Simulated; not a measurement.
# Timings for C3H6ClGa: HF and r²SCAN

C3H6ClGa has 11 atoms, and is taken here as neutral and with spin multiplicity 1. A run at the r²SCAN-D4/def2-SVP level (122 basis functions) finished in 1.5 s, on 2 threads of an Intel Xeon Platinum 8488C (Sapphire Rapids). Every run below took under ten seconds.

Neighbour distances: Ga–Cl 2.19 Å, C–C 1.33 to 1.49 Å, C–H 1.08 to 1.09 Å. No bond of normal length joins C3H6 and GaCl, which come within 3.14 Å. Single points, run with an electronic-structure code. Hardware for each run: 2 threads of an Intel Xeon Platinum 8488C (Sapphire Rapids).
- r²SCAN-D4 (def2-SVP, 122 functions; no search from other starts): 1.5 s; energy −2502.43197 hartree
- HF (STO-3G, 48 functions): 0.79 s; energy −2471.14062 hartree

No cost ratio is given, since the runs differ in settings.

The r²SCAN-D4/def2-SVP run was launched with `dft run input.yaml --threads 2 --pin off --max-ram 4350MiB --events-out events.jsonl --progress --plain --runs-dir runs`.

Each time is the wall time of a single run on a host shared with other jobs, which makes it rough. The times of the program are those of a development build of December 2026. Unless noted, its times include a search for a lower state from other starts. The results hold for the settings shown, and need not be converged.
